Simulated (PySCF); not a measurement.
The cost of calculations on C6H7P2

C6H7P2 (SMILES C=Cc1pcc(C)[p-]1) has 15 atoms, and is taken here with a charge of −1 and with spin multiplicity 1. An NMR calculation at the PBE0/pcSseg-1 level (185 basis functions) finished in 34 s in PySCF, on 1 thread of an Arm Neoverse V1. Every run below took under a minute.

Neighbour distances: C–P 1.74 to 1.76 Å, C–C 1.33 to 1.50 Å, C–H 1.08 to 1.09 Å. NMR calculations with field gradients and a triplet excitation, run with PySCF 2.14.0 (with in-house routines). Settings: pcSseg-1 (185 functions); density fitting. Each one ran with 1 thread of an Arm Neoverse V1.

Method  Mean C shielding (ppm)  Mean H shielding (ppm)  HOMO–LUMO gap (eV)  Wall time
BLYP    51.1                    27.26                   2.67                32 s
PBE0    58.6                    27.07                   4.25                34 s

No ratio is drawn from the two times, since the runs differ in settings.

Each time is the wall time of a single run on a shared host, where other jobs can slow it. Results belong to these settings; their convergence is not shown here.
